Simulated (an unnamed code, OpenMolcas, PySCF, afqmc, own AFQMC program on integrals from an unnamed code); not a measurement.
# How long does CCSDT(Q) take for SiNH3?

SiNH3 has 5 atoms, and is taken here with a charge of +1 and with spin multiplicity 2. A run at the CCSDT(Q)/cc-pVTZ level (106 basis functions) needed 24 s in the unnamed code, on one NVIDIA H100 GPU and 2 threads of an AMD EPYC 7R13 (Zen 3).

Neighbour distances: Si–N 1.71 Å, Si–H 1.53 Å, N–H 1.01 Å. Single points, run with the unnamed code. Settings: unrestricted.

| Method | Basis | Energy (hartree) | Correlation energy (hartree) | Wall time | Hardware | Notes |
| --- | --- | --- | --- | --- | --- | --- |
| BLYP | cc-pVTZ (106 functions) | −345.73003 | – | 2.3 s | 1 × NVIDIA H100 + 2 threads, AMD EPYC 7R13 (Zen 3) |  |
| PBE | cc-pVTZ (106 functions) | −345.52569 | – | 3.1 s | 1 × NVIDIA H100 + 2 threads, AMD EPYC 7R13 (Zen 3) |  |
| r²SCAN | cc-pVTZ (106 functions) | −345.68451 | – | 3.0 s | 1 × NVIDIA H100 + 2 threads, AMD EPYC 7R13 (Zen 3) | also forces |
| HF | cc-pVTZ (106 functions) | −344.85853 | – | 1.4 s | 1 thread, AMD EPYC 7R13 (Zen 3) |  |
| B3LYP | cc-pVTZ (106 functions) | −345.76514 | – | 3.0 s | 1 × NVIDIA H100 + 2 threads, AMD EPYC 7R13 (Zen 3) |  |
| PBE0 | cc-pVTZ (106 functions) | −345.55325 | – | 2.2 s | 1 × NVIDIA H100 + 2 threads, AMD EPYC 7R13 (Zen 3) | also forces |
| ωB97M-V | cc-pVTZ (106 functions) | −345.69466 | – | 3.8 s | 1 × NVIDIA H100 + 2 threads, AMD EPYC 7R13 (Zen 3) | also forces |
| B2PLYP | cc-pVTZ (106 functions) | −345.57897 | – | 3.0 s | 1 × NVIDIA H100 + 2 threads, AMD EPYC 7R13 (Zen 3) | 6 frozen orbitals |
| RPA@PBE | cc-pVTZ (106 functions) | −345.35381 | −0.52143 | 3.2 s | 1 × NVIDIA H100 + 2 threads, AMD EPYC 7R13 (Zen 3) | 6 frozen orbitals |
| CCSD(T) | cc-pVTZ (106 functions) | −345.18679 | −0.32825 | 5.0 s | 1 × NVIDIA H100 + 2 threads, AMD EPYC 7R13 (Zen 3) | 6 frozen orbitals; also forces |
| CCSD(T) | def2-QZVPP (217 functions) | −345.21541 | −0.34613 | 8.0 s | 1 × NVIDIA H100 + 1 thread, AMD EPYC 7R13 (Zen 3) | 6 frozen orbitals |
| CCSDT(Q) | cc-pVTZ (106 functions) | −345.18841 | −0.32987 | 24 s | 1 × NVIDIA H100 + 2 threads, AMD EPYC 7R13 (Zen 3) | 6 frozen orbitals |

No ratio to PBE/cc-pVTZ is drawn for the higher levels, because of different hardware or settings or searches for a lower state. CCSDT(Q)/cc-pVTZ lies 1.62 millihartree below CCSD(T)/cc-pVTZ.

Another geometry was used too. Neighbour distances: Si–N 1.72 Å, Si–H 1.54 Å, N–H 1.02 Å. The geometry need not be a minimum. Single point, computed with afqmc (an in-house AFQMC program). Settings: def2-TZVP (86 functions); unrestricted; 11 correlated electrons; integrals made beforehand. AFQMC/CISD (phaseless, with the CISD trial state; statistical error 0.25 millihartree) result: energy −345.17550 hartree.

Another geometry was used too. Neighbour distances: Si–N 1.65 Å, Si–H 1.50 Å, N–H 1.02 Å. Single points, computed with PySCF 2.14.0 (with in-house routines). Settings: unrestricted. Hardware for each run: 1 thread of an Arm Neoverse V1.

| Method | Basis | Energy (hartree) | Correlation energy (hartree) | Notes |
| --- | --- | --- | --- | --- |
| HF | ma-def2-TZVP (94 functions) | −344.87437 | – | density fitting |
| B3LYP-D3(BJ) | def2-TZVP (86 functions) | −345.78165 | – | density fitting |
| MP2 | ma-def2-TZVP (94 functions) | −345.15598 | −0.28159 | 6 frozen orbitals |
| CCSD(T) | ma-def2-TZVP (94 functions) | −345.18965 | −0.31526 | 6 frozen orbitals |

No ratio to HF/ma-def2-TZVP is drawn for B3LYP-D3(BJ)/def2-TZVP, MP2/ma-def2-TZVP or CCSD(T)/ma-def2-TZVP, since the runs differ in settings. MP2/ma-def2-TZVP gives 89 % of the correlation energy of CCSD(T)/ma-def2-TZVP.

Another geometry was used too. Neighbour distances: Si–N 1.71 Å, Si–H 1.49 Å, N–H 1.01 Å. Single points, computed with OpenMolcas 26.06. Settings: STO-3G (17 functions). Hardware for each run: 1 thread of an Arm Neoverse V2.

| Method | Energy (hartree) | Notes |
| --- | --- | --- |
| PBE | −341.45124 | unrestricted |
| r²SCAN | −341.63468 | unrestricted |
| HF | −340.84806 | unrestricted |
| B3LYP | −341.68093 | unrestricted |
| CCSD(T) | −340.97081 | 6 frozen orbitals; restricted open-shell |

The CCSDT(Q)/cc-pVTZ run was launched with `dft run in.yaml --threads 2 --pin off --events-out ev --progress --plain --max-ram 16896MiB --backend cuda --devices 0, --max-vram 18GiB`.

Each time is the wall time of a single run on a host shared with other jobs, which makes it rough. Other jobs may have used the GPU too. The times of the unnamed code are those of a development build of December 2026. Unless noted, its times include a search for a lower state from other starts. Results belong to these settings; their convergence is not shown here.
